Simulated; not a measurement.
# What PBE and CCSD(T) cost for Si2H3F2

Si2H3F2 has 7 atoms, and is taken here with a charge of +1 and with spin multiplicity 1. A run at the CCSD(T)/def2-TZVPP level (188 basis functions) finished in 56 s, on 2 threads of an Arm Neoverse V1. Every run below took under a minute.

Neighbour distances: Si–Si 2.39 Å, Si–F 1.54 Å, Si–H 1.47 to 1.48 Å. Single points, run with an electronic-structure code. Settings: def2-TZVPP (188 functions). Each one ran with 2 threads of an Arm Neoverse V1.

| Method | Energy (hartree) | Correlation energy (hartree) | HOMO–LUMO gap (eV) | Wall time | Notes |
| --- | --- | --- | --- | --- | --- |
| PBE-D4 | −779.89698 | – | – | 2.0 s |  |
| r²SCAN-D4 | −780.24908 | – | – | 4.3 s |  |
| B3LYP-D4 | −780.43493 | – | – | 3.2 s |  |
| PBE0-D4 | −779.94974 | – | 7.53 | 3.0 s |  |
| ωB97M-V | −780.29351 | – | – | 9.5 s |  |
| CCSD(T) | −779.19488 | −0.76251 | – | 56 s | 12 frozen orbitals |

With matching settings and hardware, r²SCAN-D4 took about 2.1 times as long as PBE-D4, ωB97M-V about 4.7 times and CCSD(T) about 28 times.

The CCSD(T) run was launched with `dft run in.yaml --threads 2 --pin off --events-out ev --progress --plain --max-ram 4352MiB`.

Times are wall-clock times, each measured once on a shared host, where other jobs can slow it. The program was a development build of December 2026, and later builds may differ in speed. Unless noted, its times include a search for a lower state from other starts. The results hold for the settings shown, and need not be converged.
